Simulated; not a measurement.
# What LDA and CCSD(T) cost for C6H6O2

C6H6O2 (SMILES Oc1cccc(O)c1) has 14 atoms, and is taken here as neutral and with spin multiplicity 1. A run at the CCSD(T)/def2-TZVPP level (332 basis functions) needed 17 s, on one NVIDIA H100 GPU and 2 threads of an AMD EPYC 7R13 (Zen 3).

Neighbour distances: C–O 1.35 to 1.36 Å, C–C 1.38 to 1.39 Å, O–H 0.96 Å, C–H 1.08 to 1.09 Å. Single points, run with an electronic-structure code. Each run used one NVIDIA H100 GPU and 2 threads of an AMD EPYC 7R13 (Zen 3).

| Method | Basis | Energy (hartree) | Correlation energy (hartree) | HOMO–LUMO gap (eV) | Dipole (D) | Wall time | Notes |
| --- | --- | --- | --- | --- | --- | --- | --- |
| LDA | def2-TZVPP (332 functions) | −379.66074 | – | 4.27 | – | 4.6 s |  |
| revPBE-D4 | def2-TZVPP (332 functions) | −382.78279 | – | 4.34 | – | 4.2 s |  |
| B97M-V | def2-TZVPP (332 functions) | −382.82008 | – | 4.75 | – | 6.0 s |  |
| r²SCAN-D4 | def2-TZVPP (332 functions) | −382.64839 | – | 4.68 | 1.29 | 6.0 s | also forces |
| CAM-B3LYP-D4 | def2-TZVPP (332 functions) | −382.68370 | – | 8.54 | – | 6.0 s |  |
| HSE06-D4 | def2-TZVPP (332 functions) | −382.40591 | – | 5.49 | – | 6.5 s |  |
| PBE0-D4 | def2-TZVPP (332 functions) | −382.42616 | – | 6.26 | – | 3.4 s |  |
| B2PLYP | def2-TZVPP (332 functions) | −382.54854 | – | – | – | 8.0 s | 8 frozen orbitals |
| MP2 | def2-QZVPP (636 functions) | −382.10398 | −1.51175 | – | – | 11 s | 8 frozen orbitals |
| RPA@PBE | def2-TZVPP (332 functions) | −382.68896 | −2.19062 | – | – | 6.5 s | 8 frozen orbitals |
| CCSD(T) | def2-TZVPP (332 functions) | −382.07763 | −1.50184 | – | – | 17 s | 8 frozen orbitals |

No ratio to LDA/def2-TZVPP is drawn for the higher levels, because of different settings or a GPU on a shared host.

The CCSD(T)/def2-TZVPP run was launched with `dft run in.yaml --threads 2 --pin off --events-out ev --progress --plain --max-ram 32768MiB --backend cuda --devices 0, --max-vram 18GiB`.

Each time is the wall time of a single run on a shared host, where other jobs can slow it. Other jobs may have used the GPU too. The times of the program are those of a development build of December 2026. Unless noted, its times include a search for a lower state from other starts. The results hold for the settings shown, and need not be converged.
